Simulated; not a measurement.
# How long does CCSDT(Q) take for WSi?

WSi has 2 atoms, and is taken here with a charge of +1 and with spin multiplicity 6, which need not be its ground state. A run at the CCSDT(Q)/def2-SVP level (50 basis functions) took 40 s, on 1 thread of an Arm Neoverse V2.

Neighbour distances: W–Si 2.36 Å. Single points, computed with an electronic-structure code. Settings: core potential.

| Method | Basis | Energy (hartree) | Correlation energy (hartree) | Wall time | Hardware | Notes |
| --- | --- | --- | --- | --- | --- | --- |
| PBE | def2-SVP (50 functions) | −355.93591 | – | 10 s | 1 thread, Arm Neoverse V2 | unrestricted |
| B97M-V | def2-SVP (50 functions) | −355.96832 | – | 22 s | 1 thread, Arm Neoverse V2 | unrestricted |
| r²SCAN | def2-SVP (50 functions) | −356.05379 | – | 19 s | 1 thread, Arm Neoverse V2 | unrestricted; also forces |
| HF | def2-SVP (50 functions) | −354.89203 | – | 3.4 s | 1 thread, Arm Neoverse V2 | unrestricted |
| B3LYP | def2-SVP (50 functions) | −356.07966 | – | 6.0 s | 1 thread, Arm Neoverse V2 | unrestricted |
| r²SCAN0 | def2-SVP (50 functions) | −355.99501 | – | 15 s | 1 thread, Arm Neoverse V2 | unrestricted |
| ωB97M-V | def2-SVP (50 functions) | −355.92977 | – | 24 s | 1 thread, Arm Neoverse V2 | unrestricted; also forces |
| B2PLYP | def2-SVP (50 functions) | −355.71119 | – | 14 s | 1 thread, Arm Neoverse V2 | 9 frozen orbitals; unrestricted |
| RPA@PBE | def2-SVP (50 functions) | −355.15447 | −0.29314 | 14 s | 1 thread, Arm Neoverse V2 | 9 frozen orbitals; unrestricted |
| CCSD(T) | def2-SVP (50 functions) | −355.05587 | −0.17735 | 17 s | 1 thread, Arm Neoverse V2 | 9 frozen orbitals; restricted open-shell; also forces |
| CCSD(T) | def2-TZVPP (98 functions) | −355.20739 | −0.21611 | 33 s | 1 × NVIDIA H100 + 2 threads, AMD EPYC 7R13 (Zen 3) | 9 frozen orbitals; restricted open-shell; also forces |
| CCSDT(Q) | def2-SVP (50 functions) | −355.05795 | −0.17943 | 40 s | 1 thread, Arm Neoverse V2 | 9 frozen orbitals; restricted open-shell |

No ratio to PBE/def2-SVP is drawn for the higher levels, because of different hardware or settings or searches for a lower state. ⟨S²⟩ of the unrestricted determinant reaches 9.31, against 8.75 for a pure spin state. CCSDT(Q)/def2-SVP lies 2.08 millihartree below CCSD(T)/def2-SVP. The T1 diagnostic reaches 0.055, so coupled cluster is less dependable here than usual.

The CCSDT(Q)/def2-SVP run was launched with `dft run in.yaml --threads 1 --pin off --events-out ev --progress --plain --max-ram 2393MiB`.

Times are wall-clock times, each measured once on a shared host, where other jobs can slow it. Other jobs may have used the GPU too. The program was a development build of December 2026, and later builds may differ in speed. Unless noted, its times include a search for a lower state from other starts. Results belong to these settings; their convergence is not shown here.
